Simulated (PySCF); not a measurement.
# Timings for C2H6GeN2: PBE, PBE0 and more

C2H6GeN2 (SMILES C[NH][GeH2][C]#N) has 11 atoms, and is taken here as neutral and with spin multiplicity 1. A run at the PBE0/def2-SVP level (118 basis functions) took 47 s in PySCF, on 1 thread of an Intel Xeon Platinum 8488C (Sapphire Rapids).

Neighbour distances include: Ge–N 1.81 Å, Ge–C 1.92 Å, C–N 1.14 to 1.46 Å, Ge–H 1.50 to 1.52 Å. Single points, run with PySCF 2.14.0. Each run used 1 thread of an Intel Xeon Platinum 8488C (Sapphire Rapids).

| Method | Basis | Energy (hartree) | Correlation energy (hartree) | HOMO–LUMO gap (eV) | Dipole (D) | Wall time | Notes |
| --- | --- | --- | --- | --- | --- | --- | --- |
| PBE | pcseg-1 (113 functions) | −2265.48707 | – | 4.40 | 4.44 | 56 s | also forces |
| HF | def2-SVP (118 functions) | −2263.08114 | – | 13.81 | 4.64 | 16 s | also forces |
| B3LYP | 6-31G* (107 functions) | −2266.06740 | – | 6.25 | 4.47 | 45 s | Cartesian functions; also forces |
| PBE0 | def2-SVP (118 functions) | −2265.41692 | – | 6.79 | 4.40 | 47 s | also forces |
| CCSD(T) | STO-3G (44 functions) | −2237.88827 | −0.32858 | – | – | 1.6 s | 13 frozen orbitals |

On like hardware and at like settings, PBE0/def2-SVP took about 3.0 times as long as HF/def2-SVP. No ratio to HF/def2-SVP is drawn for B3LYP/6-31G* or CCSD(T)/STO-3G, since the runs differ in settings.

The PBE0/def2-SVP run was launched with `OMP_NUM_THREADS=1 python calc.py`.

Times are wall-clock times, each measured once on a shared host, where other jobs can slow it. The results hold for the settings shown, and need not be converged.
